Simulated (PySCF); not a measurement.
# Timings for C2H9BFNO: BLYP and ωB97X

C2H9BFNO has 15 atoms, and is taken here as neutral and with spin multiplicity 1. An NMR calculation at the ωB97X/cc-pVDZ level (129 basis functions) needed 25 s in PySCF, on 1 thread of an Intel Xeon at 2.7 GHz. Every run below took under a minute.

Neighbour distances include: C–O 1.41 Å, B–F 1.34 Å, B–N 1.38 Å, N–H 1.01 Å. No bond of normal length joins C2H6O and BNH3F, which come within 2.02 Å. NMR calculation, computed with PySCF 2.14.0 (with in-house routines). Settings: cc-pVDZ (129 functions); density fitting. ωB97X took 25 s on 1 thread of an Intel Xeon at 2.7 GHz. Result: mean C shielding 143.2 ppm, mean H shielding 28.30 ppm, HOMO–LUMO gap 13.90 eV.

The geometry is the same as above. TDDFT calculation with polarisability, run with PySCF 2.14.0 (with in-house routines). Settings: def2-SVPD (198 functions); density fitting. BLYP (6 singlets and 5 triplets; Tamm–Dancoff) took 43 s on 1 thread of an Intel Xeon at 2.7 GHz. Result: lowest singlet excitation 6.14 eV, HOMO–LUMO gap 6.10 eV.

Times are wall-clock times, each measured once on a shared host, where other jobs can slow it. Results belong to these settings; their convergence is not shown here.
